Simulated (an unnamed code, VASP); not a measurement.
# LuBi2O4Cl: results and run times by method

The system is a crystal of composition LuBi2O4Cl. A run at the HSE06 level (8 atoms, 4×4×2 k mesh) finished in 36 s in the unnamed code, on 4 threads of an Intel Xeon 6975P-C (Granite Rapids).

Cell: 8 atoms, space group P4/mmm, edges of 3.817, 3.817 and 8.844 Å, angles of 90°, 16.11 Å³ per atom. Single points with forces, stress and bands on a path, computed with the unnamed code. Settings: no spin polarisation.

| Method | Basis | k mesh | Gap (eV) | Pressure (GPa) | Largest force (eV/Å) | Wall time | Hardware | Notes |
| --- | --- | --- | --- | --- | --- | --- | --- | --- |
| PBE | PAW, 420 eV | 6×6×4 | 1.32 | 5.2 | 0.498 | 3.9 s | 4 threads, Intel Xeon 6975P-C (Granite Rapids) |  |
| r²SCAN | PAW, 500 eV | 6×6×4 | 1.79 | 1.4 | 0.019 | 5.0 s | 4 threads, Intel Xeon 6975P-C (Granite Rapids) | also fields on a grid |
| HSE06 | PAW, 420 eV | 4×4×2 | 2.45 | 0.9 | 0.327 | 36 s | 4 threads, Intel Xeon 6975P-C (Granite Rapids) |  |
| HSE06 | PAW, 420 eV | 4×4×2 | 2.45 | 0.9 | 0.327 | 33 s | 1 × NVIDIA H100 + 2 threads, AMD EPYC 7R13 (Zen 3) |  |
| PBE0 | PAW, 420 eV | 4×4×2 | 3.14 | 0.9 | 0.327 | 36 s | 4 threads, Intel Xeon 6975P-C (Granite Rapids) |  |

No ratio to PBE is drawn for the higher levels, since the runs differ in hardware or settings.

Another cell: 8 atoms, space group P4/mmm, edges of 3.823, 3.823 and 8.856 Å, angles of 90°, 16.18 Å³ per atom. Single points with forces and stress, run with VASP 6.6.1. Settings: plane waves to 520 eV with PAW (Bi_d, Cl, Lu, O); no spin polarisation.

| Method | k mesh | Gap (eV) | Pressure (GPa) | Largest force (eV/Å) | Hardware |
| --- | --- | --- | --- | --- | --- |
| PBE | 5×5×3 | 1.46 | 4.3 | 0.164 | 1 MPI rank, AMD EPYC 9R45 (Zen 5) |
| r²SCAN | 5×5×2 | 1.93 | 0.9 | 0.295 | 1 MPI rank, Intel Xeon Platinum 8488C (Sapphire Rapids) |
| r²SCAN | 6×6×2 | 1.69 | 0.9 | 0.297 | 1 × NVIDIA H100 + 1 MPI rank, AMD EPYC 7R13 (Zen 3) |
| B3LYP | 3×3×1 | 3.20 | 4.7 | 0.453 | 1 MPI rank, Intel Xeon |

The starting cell is the same as just above. Relaxations of cell and atoms, computed with the unnamed code. Settings: no spin polarisation.

| Method | Basis | k mesh | Relaxed volume (Å³/atom) | Gap (eV) | Wall time | Hardware |
| --- | --- | --- | --- | --- | --- | --- |
| PBEsol-D3(BJ) | PAW, 420 eV | 10×10×6 | 15.51 | 1.08 | 13 min | 1 thread, Intel Xeon at 2.5 GHz (Skylake/Cascade Lake) |
| r²SCAN | PAW (an earlier set), 500 eV | 8×8×4 | 16.42 | 1.83 | 45 s | 2 threads, AMD EPYC 9R45 (Zen 5) |

No ratio is drawn from the two times, since the runs differ in hardware and settings.

The HSE06 (CPU) run was launched with `dft run input.yaml --threads 4 --pin off --max-ram 7372MiB --backend cpu --events-out ev --progress --plain --runs-dir out`.

Times are wall-clock times, each measured once on a host shared with other jobs, which makes it rough. Other jobs may have used the GPU too. The unnamed code was a development build of December 2026, and later builds may differ in speed. Gaps are read on the k mesh, which can miss the band edges. The 3×3×1 mesh is coarse, and a denser one would cost more. Results belong to these settings; their convergence is not shown here.
